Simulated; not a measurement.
Timings for NaSi6: PBE, CCSD(T) and more

NaSi6 has 7 atoms, and is taken here with a charge of +1 and with spin multiplicity 1. A run at the CCSD(T)/def2-TZVP level (254 basis functions) took 1.8 min, on 4 threads of an Intel Xeon 6975P-C (Granite Rapids), building on an earlier run. Every run below took under five minutes.

Neighbour distances: Si–Si 2.27 to 2.67 Å, Na–Si 3.45 Å. Single points, computed with an electronic-structure code. Settings: def2-TZVP (254 functions); no search from other starts; started from an earlier run. Hardware for each run: 4 threads of an Intel Xeon 6975P-C (Granite Rapids).

Method      Energy (hartree)  Correlation energy (hartree)  HOMO–LUMO gap (eV)  Wall time  Notes
PBE-D4      −1898.07695       –                             1.43                2.9 s      also forces
r²SCAN-D4   −1898.84327       –                             1.66                5.5 s
PBE0-D4     −1898.21450       –                             2.74                6.5 s
r²SCAN0-D4  −1898.79381       –                             2.85                6.0 s
ωB97X-V     −1898.64377       –                             6.13                9.5 s
RPA@PBE     −1896.42549       −1.36362                      –                   6.0 s      31 frozen orbitals
CCSD(T)     −1896.07233       −0.92617                      –                   1.8 min    31 frozen orbitals

No ratio to PBE-D4 is drawn for the higher levels, since the runs differ in settings.

The CCSD(T) run was launched with:
    dft run in.yaml --threads 4 --pin off --events-out ev --progress --plain --max-ram 4787MiB

Each time is the wall time of a single run on a shared host, where other jobs can slow it. The program was a development build of December 2026, and later builds may differ in speed. Results belong to these settings; their convergence is not shown here.
